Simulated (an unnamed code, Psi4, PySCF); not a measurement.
Timings for C2H8Sn: PBE, CCSD(T) and more

C2H8Sn (SMILES C[CH2][SnH3]) has 11 atoms, and is taken here as neutral and with spin multiplicity 1. A run at the CCSD(T)/def2-TZVPP level (224 basis functions) took 73 s in the unnamed code, on 4 threads of an Arm Neoverse V2.

Neighbour distances: Sn–C 2.15 Å, C–C 1.52 Å, Sn–H 1.71 Å, C–H 1.09 Å. Single points, computed with the unnamed code. Settings: core potential. Each one ran with 4 threads of an Arm Neoverse V2.

Method     Basis                       Energy (hartree)  Correlation energy (hartree)  HOMO–LUMO gap (eV)  Dipole (D)  Wall time  Notes
BLYP-D4    def2-TZVPP (224 functions)  −295.22531        –                             6.21                –           1.4 s
revPBE-D4  def2-TZVPP (224 functions)  −295.36638        –                             6.32                –           1.4 s
B97M-V     def2-TZVPP (224 functions)  −295.33488        –                             6.69                –           6.0 s
r²SCAN-D4  def2-TZVPP (224 functions)  −295.35356        –                             6.98                1.01        2.8 s      also forces
HSE06-D4   def2-TZVPP (224 functions)  −295.22529        –                             7.41                –           1.9 s
PBE0-D4    def2-TZVPP (224 functions)  −295.23335        –                             8.16                –           1.6 s
ωB97X-V    def2-TZVPP (224 functions)  −295.28747        –                             12.14               –           5.5 s
PBE-QIDH   def2-TZVPP (224 functions)  −295.02339        –                             –                   –           3.1 s      6 frozen orbitals
MP2        def2-QZVPP (436 functions)  −294.68691        −0.93735                      –                   –           12 s       6 frozen orbitals
RPA@PBE    def2-TZVPP (224 functions)  −294.84503        −1.14191                      –                   –           3.1 s      6 frozen orbitals
CCSD(T)    def2-TZVPP (224 functions)  −294.50650        −0.76273                      –                   –           73 s       6 frozen orbitals

At the same numerical settings on the same kind of machine, PBE-QIDH/def2-TZVPP took about 2.2 times as long as BLYP-D4/def2-TZVPP, RPA@PBE/def2-TZVPP about 2.2 times and CCSD(T)/def2-TZVPP about 52 times. No ratio to BLYP-D4/def2-TZVPP is drawn for r²SCAN-D4/def2-TZVPP or MP2/def2-QZVPP, since the runs differ in settings.

Neighbour distances: Sn–C 2.15 Å, C–C 1.52 Å, Sn–H 1.71 Å, C–H 1.09 Å. Single points, computed with PySCF 2.14.0. Settings: density fitting; core potential. Each one ran with 2 threads of an Arm Neoverse V1.

Method     Basis                       Energy (hartree)  Correlation energy (hartree)  HOMO–LUMO gap (eV)  Dipole (D)  Notes
PBE-D4     def2-TZVPP (224 functions)  −295.20237        –                             6.28                1.02
r²SCAN-D4  def2-TZVPP (224 functions)  −295.35362        –                             6.98                1.01
PBE0-D4    def2-TZVPP (224 functions)  −295.23341        –                             8.16                0.97
B2PLYP     def2-TZVPP (224 functions)  −295.03130        –                             –                   –           6 frozen orbitals
MP2        def2-TZVPP (224 functions)  −294.44690        −0.70321                      –                   –           6 frozen orbitals
CCSD(T)    def2-TZVP (160 functions)   −294.48044        −0.73896                      –                   –           6 frozen orbitals

Neighbour distances: Sn–C 2.15 Å, C–C 1.52 Å, Sn–H 1.71 Å, C–H 1.09 Å. Single points, computed with Psi4 1.11. Settings: density fitting; core potential. Each one ran with 2 threads of an AMD EPYC 9R45 (Zen 5).

Method     Basis                       Energy (hartree)  Correlation energy (hartree)  HOMO–LUMO gap (eV)  Dipole (D)  Notes
PBE-D4     def2-TZVPP (224 functions)  −295.20237        –                             6.28                1.02
r²SCAN-D4  def2-TZVPP (224 functions)  −295.35378        –                             6.98                1.01
ωB97M-V    def2-TZVPP (224 functions)  −295.21271        –                             11.63               0.92
MP2        def2-QZVPP (436 functions)  −294.68654        −0.93707                      –                   –           6 frozen orbitals; density fitting for correlation
CCSD(T)    def2-TZVPP (224 functions)  −294.50668        −0.76298                      –                   –           6 frozen orbitals; density fitting for correlation

No ratio to PBE-D4/def2-TZVPP is drawn for the higher levels, since the runs differ in settings.

The CCSD(T)/def2-TZVPP (unnamed code) run was launched with:
    dft run in.yaml --threads 4 --pin off --events-out ev --progress --plain --max-ram 10444MiB

Times are wall-clock times, each measured once on a shared host, where other jobs can slow it. The unnamed code was a development build of December 2026, and later builds may differ in speed. Unless noted, its times include a search for a lower state from other starts. The results hold for the settings shown, and need not be converged.
